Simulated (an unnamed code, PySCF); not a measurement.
# C4H14BN: results and run times by method

C4H14BN has 20 atoms, and is taken here as neutral and with spin multiplicity 1. A run at the CCSD(T)/def2-SVP level (154 basis functions) finished in 41 s in the unnamed code, on 4 threads of an Arm Neoverse V1, building on an earlier run.

Neighbour distances include: C–N 1.48 to 1.51 Å, B–N 1.65 Å, C–C 1.52 Å, C–H 1.10 to 1.11 Å. Single points, run with the unnamed code. Settings: no search from other starts. Each one ran with 4 threads of an Arm Neoverse V1.

| Method | Basis | Energy (hartree) | Correlation energy (hartree) | HOMO–LUMO gap (eV) | Dipole (D) | Wall time | Notes |
| --- | --- | --- | --- | --- | --- | --- | --- |
| BLYP-D4 | def2-TZVP (270 functions) | −240.41194 | – | 6.08 | – | 3.6 s | started from an earlier run |
| PBE-D4 | def2-TZVP (270 functions) | −240.19110 | – | 6.14 | 4.81 | 4.5 s | started from an earlier run; also forces |
| r²SCAN-D4 | def2-TZVP (270 functions) | −240.37671 | – | 7.05 | – | 7.0 s | started from an earlier run |
| HF | STO-3G (44 functions) | −235.89731 | – | 22.37 | – | 0.25 s |  |
| HSE06-D4 | def2-TZVP (270 functions) | −240.21943 | – | 7.50 | – | 5.5 s | started from an earlier run |
| PBE0-D4 | def2-TZVP (270 functions) | −240.23630 | – | 8.28 | – | 7.0 s | started from an earlier run |
| ωB97X-V | def2-TZVP (270 functions) | −240.46652 | – | 12.63 | – | 13 s | started from an earlier run |
| MP2 | def2-TZVP (270 functions) | −239.84998 | −1.03546 | – | – | 5.5 s | 6 frozen orbitals; started from an earlier run |
| CCSD(T) | def2-SVP (154 functions) | −239.55312 | −0.99342 | – | – | 41 s | 6 frozen orbitals; started from an earlier run |

No ratio to PBE-D4/def2-TZVP is drawn for the higher levels, since the runs differ in settings.

Another geometry was used too. Neighbour distances include: C–N 1.47 to 1.49 Å, B–N 1.64 Å, C–C 1.51 Å, C–H 1.10 to 1.11 Å. NMR calculations, run with PySCF 2.14.0 (with in-house routines). Settings: pcSseg-1 (172 functions); density fitting. Hardware for each run: 1 thread of an AMD EPYC.

| Method | Mean C shielding (ppm) | Mean H shielding (ppm) | HOMO–LUMO gap (eV) | Notes |
| --- | --- | --- | --- | --- |
| KT2 | 137.5 | 29.02 | 6.27 |  |
| PBE0 | 139.8 | 29.20 | 8.48 | also field gradients and fields on a grid |

The CCSD(T)/def2-SVP run was launched with `dft run in.yaml --threads 4 --pin off --events-out ev --progress --plain --max-ram 4787MiB`.

Times are wall-clock times, each measured once on a shared host, where other jobs can slow it. The unnamed code was a development build of December 2026, and later builds may differ in speed. The results hold for the settings shown, and need not be converged.
